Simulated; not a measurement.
# Mo31InS64: results and run times by method

The system is a supercell of composition Mo31InS64 with a charge of +1 per cell. A run at the HSE06 level (96 atoms, 1×1×1 shifted k mesh) took 40 s, on one NVIDIA H100 GPU and 5 threads of an AMD EPYC 7R13 (Zen 3), building on an earlier run. Every run below took under a minute.

Cell: 96 atoms, edges of 12.489, 12.489 and 12.083 Å, angles of 90°, 90° and 120°, 17.00 Å³ per atom. Single points with forces, run with an electronic-structure code. Settings: no spin polarisation. Each run used one NVIDIA H100 GPU and 5 threads of an AMD EPYC 7R13 (Zen 3).

| Method | Basis | k mesh | Gap (eV) | Largest force (eV/Å) | Wall time | Notes |
| --- | --- | --- | --- | --- | --- | --- |
| PBE | PAW (an earlier set), 420 eV | 2×2×2 shifted | 0.03 | 0.186 | 16 s | started from an earlier run; also populations and analysis of states |
| r²SCAN | PAW (an earlier set), 500 eV | 1×1×1 shifted | 0.12 | 0.286 | 6.0 s |  |
| HSE06 | PAW (an earlier set), 420 eV | 1×1×1 shifted | 0.41 | 0.606 | 40 s | started from an earlier run; also populations and analysis of states |

No ratio to PBE is drawn for r²SCAN or HSE06, since the runs differ in settings.

Times are wall-clock times, each measured once on a host shared with other jobs, which makes it rough. Other jobs may have used the GPU too. The times of the program are those of a development build of December 2026. Gaps lie between the cell's highest filled and lowest empty level on the k mesh. The results hold for the settings shown, and need not be converged.
